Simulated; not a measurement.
# Cu31GaI32 at 2 levels of theory: results, times and hardware

The system is a supercell of composition Cu31GaI32 with a charge of +2 per cell. A run at the HSE06 level (64 atoms, 1×1×1 shifted k mesh) finished in 69 s, on one NVIDIA GB200 GPU and 8 threads of an Arm Neoverse V2. Every run below took under five minutes.

Cell: 64 atoms, edges of 11.882 Å, angles of 90°, 26.21 Å³ per atom. Single points with forces, populations and analysis of states, run with an electronic-structure code. Settings: a 1×1×1 shifted k mesh; no spin polarisation; symmetry off. Each one ran with one NVIDIA GB200 GPU and 8 threads of an Arm Neoverse V2.
- r²SCAN (plane waves to 500 eV with PAW): 6.8 s; gap 0.23 eV, largest force 0.230 eV/Å
- HSE06 (plane waves to 420 eV with PAW): 69 s; gap 0.86 eV, largest force 0.674 eV/Å

No cost ratio is given, since the runs differ in settings.

The HSE06 run was launched with `dft run in.yaml --threads 8 --pin off --max-ram 118750MiB --runs-dir r --events-out ev --progress --plain --backend cuda --devices 0, --max-vram 170GiB`.

Times are wall-clock times, each measured once on a shared host, where other jobs can slow it. Other jobs may have used the GPU too. The program was a development build of December 2026, and later builds may differ in speed. Gaps lie between the cell's highest filled and lowest empty level on the k mesh. Results belong to these settings; their convergence is not shown here.
